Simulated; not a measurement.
# W4Si5: results and run times by method

W4Si5 has 9 atoms, and is taken here with a charge of +1 and with spin multiplicity 2. A run at the PBE0-D4/def2-TZVP level (345 basis functions) finished in 3.6 min, on 4 threads of an Intel Xeon at 2.5 GHz. Every run below took under ten minutes.

Neighbour distances: W–W 2.41 to 3.80 Å, W–Si 2.45 to 2.55 Å, Si–Si 2.37 to 2.58 Å. Single points, run with an electronic-structure code. Settings: def2-TZVP (345 functions); unrestricted; no search from other starts; core potential. Each one ran with 4 threads of an Intel Xeon at 2.5 GHz.
- PBE-D4 (started from an earlier run): 59 s; energy −1715.22786 hartree
- r²SCAN-D4 (started from an earlier run): 7.0 min; energy −1715.71096 hartree
- PBE0-D4: 3.6 min; energy −1715.05399 hartree

No ratio to PBE-D4 is drawn for r²SCAN-D4 or PBE0-D4, because of different settings or a start from an earlier run.

The PBE0-D4 run was launched with `dft run in.yaml --threads 4 --pin off --events-out ev --progress --plain --max-ram 6963MiB`.

Each time is the wall time of a single run on a shared host, where other jobs can slow it. The program was a development build of December 2026, and later builds may differ in speed. Results belong to these settings; their convergence is not shown here.
